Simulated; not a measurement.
# The cost of calculations on C2H6OSe

C2H6OSe (SMILES C[Se]CO) has 10 atoms, and is taken here as neutral and with spin multiplicity 1. A run at the CCSD(T)/def2-TZVPP level (225 basis functions) took 2.3 min, on 4 threads of an Arm Neoverse V2. Every run below took under five minutes.

Neighbour distances: C–Se 1.94 to 1.96 Å, C–O 1.39 Å, O–H 0.96 Å, C–H 1.09 to 1.10 Å. Single points, computed with an electronic-structure code. Each one ran with 4 threads of an Arm Neoverse V2.

| Method | Basis | Energy (hartree) | Correlation energy (hartree) | HOMO–LUMO gap (eV) | Dipole (D) | Wall time | Notes |
| --- | --- | --- | --- | --- | --- | --- | --- |
| PBE-D4 | def2-TZVPP (225 functions) | −2556.11100 | – | 4.60 | 0.26 | 2.1 s | also forces |
| r²SCAN-D4 | def2-TZVPP (225 functions) | −2556.55792 | – | 5.14 | 0.31 | 4.0 s | also forces |
| PBE0-D4 | def2-TZVPP (225 functions) | −2556.19883 | – | 6.65 | – | 2.5 s |  |
| ωB97M-V | def2-TZVPP (225 functions) | −2556.44766 | – | 10.64 | 0.20 | 9.5 s | also forces |
| ωB97X-V | def2-TZVPP (225 functions) | −2556.38531 | – | 11.02 | – | 6.5 s |  |
| B2PLYP | def2-TZVPP (225 functions) | −2556.15031 | – | – | – | 4.8 s | 12 frozen orbitals |
| MP2 | def2-QZVPP (440 functions) | −2555.25574 | −1.21635 | – | – | 19 s | 12 frozen orbitals |
| CCSD(T) | def2-TZVPP (225 functions) | −2554.91925 | −0.93466 | – | – | 2.3 min | 12 frozen orbitals |

On like hardware and at like settings, r²SCAN-D4/def2-TZVPP took about 1.9 times as long as PBE-D4/def2-TZVPP, and ωB97M-V/def2-TZVPP about 4.5 times. No ratio to PBE-D4/def2-TZVPP is drawn for the other higher levels, since the runs differ in settings.

The CCSD(T)/def2-TZVPP run was launched with `dft run in.yaml --threads 4 --pin off --events-out ev --progress --plain --max-ram 10444MiB`.

Times are wall-clock times, each measured once on a host shared with other jobs, which makes it rough. The program was a development build of December 2026, and later builds may differ in speed. Unless noted, its times include a search for a lower state from other starts. The results hold for the settings shown, and need not be converged.
